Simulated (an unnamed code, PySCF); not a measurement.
The cost of calculations on C4H6ClFO

C4H6ClFO (SMILES FC1OCCC1Cl) has 13 atoms, and is taken here as neutral and with spin multiplicity 1. A run at the CCSD(T)/def2-SVP level (132 basis functions) needed 50 s in the unnamed code, on 2 threads of an Arm Neoverse V1.

Neighbour distances include: C–Cl 1.81 Å, C–F 1.40 Å, C–O 1.38 to 1.44 Å, C–C 1.53 to 1.54 Å. Single points, run with the unnamed code. Hardware for each run: 2 threads of an Arm Neoverse V1.

Method   Basis                       Energy (hartree)  Correlation energy (hartree)  Wall time  Notes
MP2      def2-TZVPP (312 functions)  −790.24467        −1.33945                      16 s       11 frozen orbitals
CCSD(T)  def2-SVP (132 functions)    −789.49446        −1.13466                      50 s       11 frozen orbitals

No ratio is drawn from the two times, since the runs differ in settings.

Another geometry was used too. Neighbour distances include: C–Cl 1.79 Å, C–F 1.38 Å, C–O 1.37 to 1.43 Å, C–C 1.52 to 1.53 Å. NMR calculation, run with PySCF 2.14.0 (with in-house routines). Settings: pcSseg-1 (156 functions); density fitting; BHandHLYP. Result: mean C shielding 114.7 ppm, mean H shielding 27.87 ppm, HOMO–LUMO gap 11.65 eV.

Another geometry was used too. Neighbour distances include: C–Cl 1.78 Å, C–F 1.39 Å, C–O 1.36 to 1.42 Å, C–C 1.53 to 1.54 Å. Single point, run with the unnamed code. Settings: def2-SVP (132 functions); no search from other starts. r²SCAN-D4 took 3.9 s on 2 threads of an Arm Neoverse V1. Result: energy −790.70291 hartree, HOMO–LUMO gap 6.97 eV.

The CCSD(T)/def2-SVP run was launched with:
    dft run input.yaml --threads 2 --pin off --max-ram 5220MiB --events-out events.jsonl --progress --plain --runs-dir runs

Each time is the wall time of a single run on a shared host, where other jobs can slow it. The times of the unnamed code are those of a development build of December 2026. Unless noted, its times include a search for a lower state from other starts. The results hold for the settings shown, and need not be converged.
